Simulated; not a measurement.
# The cost of calculations on Ge2H4S2

Ge2H4S2 has 8 atoms, and is taken here with a charge of +1 and with spin multiplicity 2. A run at the PBE0-D4/def2-TZVP level (194 basis functions) took 15 s, on 2 threads of an AMD EPYC 7R13 (Zen 3), building on an earlier run. Every run below took under a minute.

Neighbour distances: Ge–Ge 2.97 Å, Ge–S 2.24 Å, Ge–H 1.54 Å. Single points, computed with an electronic-structure code. Settings: def2-TZVP (194 functions); unrestricted; no search from other starts; started from an earlier run. Each run used 2 threads of an AMD EPYC 7R13 (Zen 3).

| Method | Energy (hartree) | Wall time |
| --- | --- | --- |
| PBE-D4 | −4951.62133 | 5.5 s |
| r²SCAN-D4 | −4952.51373 | 14 s |
| PBE0-D4 | −4951.78289 | 15 s |

No ratio to PBE-D4 is drawn for r²SCAN-D4 or PBE0-D4, because of a start from an earlier run.

The PBE0-D4 run was launched with `dft run in.yaml --threads 2 --pin off --events-out ev --progress --plain --max-ram 32768MiB --backend cpu`.

Each time is the wall time of a single run on a host shared with other jobs, which makes it rough. The program was a development build of December 2026, and later builds may differ in speed. The results hold for the settings shown, and need not be converged.
